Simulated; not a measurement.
# Timings for GaSiN: PBE, RPA@PBE and more

GaSiN has 3 atoms, and is taken here with a charge of +1 and with spin multiplicity 2. A run at the RPA@PBE/cc-pVDZ level (59 basis functions) took 8.5 s, on 1 thread of an AMD EPYC 7R13 (Zen 3). Every run below took under a minute.

Neighbour distances: Ga–Si 2.64 Å, Si–N 1.57 Å. Single points, run with an electronic-structure code. Settings: cc-pVDZ (59 functions); unrestricted. Each one ran with 1 thread of an AMD EPYC 7R13 (Zen 3).

| Method | Energy (hartree) | Correlation energy (hartree) | Wall time | Notes |
| --- | --- | --- | --- | --- |
| PBE | −2268.17249 | – | 4.1 s |  |
| r²SCAN | −2268.58565 | – | 17 s | also forces |
| HF | −2266.24423 | – | 12 s |  |
| B3LYP | −2268.73225 | – | 8.0 s |  |
| PBE0 | −2268.21872 | – | 12 s | also forces |
| r²SCAN0 | −2268.53932 | – | 50 s |  |
| B2PLYP | −2268.07491 | – | 15 s | 20 frozen orbitals |
| RPA@PBE | −2266.64260 | −0.48264 | 8.5 s | 20 frozen orbitals |

No ratio to PBE is drawn for the higher levels, because of different settings or searches for a lower state. ⟨S²⟩ of the unrestricted determinant reaches 1.26, against 0.75 for a pure spin state.

The RPA@PBE run was launched with `dft run in.yaml --threads 1 --pin off --events-out ev --progress --plain --max-ram 4096MiB --backend cpu`.

Each time is the wall time of a single run on a host shared with other jobs, which makes it rough. The program was a development build of December 2026, and later builds may differ in speed. Unless noted, its times include a search for a lower state from other starts. Results belong to these settings; their convergence is not shown here.
